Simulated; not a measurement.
# What PBE and CCSD(T) cost for C2H6Al

C2H6Al has 9 atoms, and is taken here with a charge of −1 and with spin multiplicity 1. A run at the CCSD(T)/def2-TZVPPD level (224 basis functions) finished in 65 s, on 2 threads of an Arm Neoverse V2. Every run below took under five minutes.

Neighbour distances: Al–C 2.06 Å, C–C 1.52 Å, Al–H 1.70 Å, C–H 1.09 to 1.11 Å. Single points, run with an electronic-structure code. Settings: def2-TZVPPD (224 functions). Hardware for each run: 2 threads of an Arm Neoverse V2.
- PBE-D4: 2.6 s; energy −322.01288 hartree
- r²SCAN-D4: 5.5 s; energy −322.17926 hartree
- B3LYP-D4: 3.6 s; energy −322.30655 hartree
- PBE0-D4: 3.1 s; energy −322.04948 hartree, HOMO–LUMO gap 2.82 eV
- ωB97M-V: 12 s; energy −322.18821 hartree
- CCSD(T) (7 frozen orbitals): 65 s; energy −321.64715 hartree, correlation energy −0.51543 hartree

At the same numerical settings on the same kind of machine, r²SCAN-D4 took about 2.1 times as long as PBE-D4, ωB97M-V about 4.6 times and CCSD(T) about 25 times. The highest filled level lies above zero in at least one run, where the extra charge is then held only by the finite basis.

The CCSD(T) run was launched with `dft run in.yaml --threads 2 --pin off --events-out ev --progress --plain --max-ram 4352MiB`.

Times are wall-clock times, each measured once on a host shared with other jobs, which makes it rough. The program was a development build of December 2026, and later builds may differ in speed. Unless noted, its times include a search for a lower state from other starts. The results hold for the settings shown, and need not be converged.
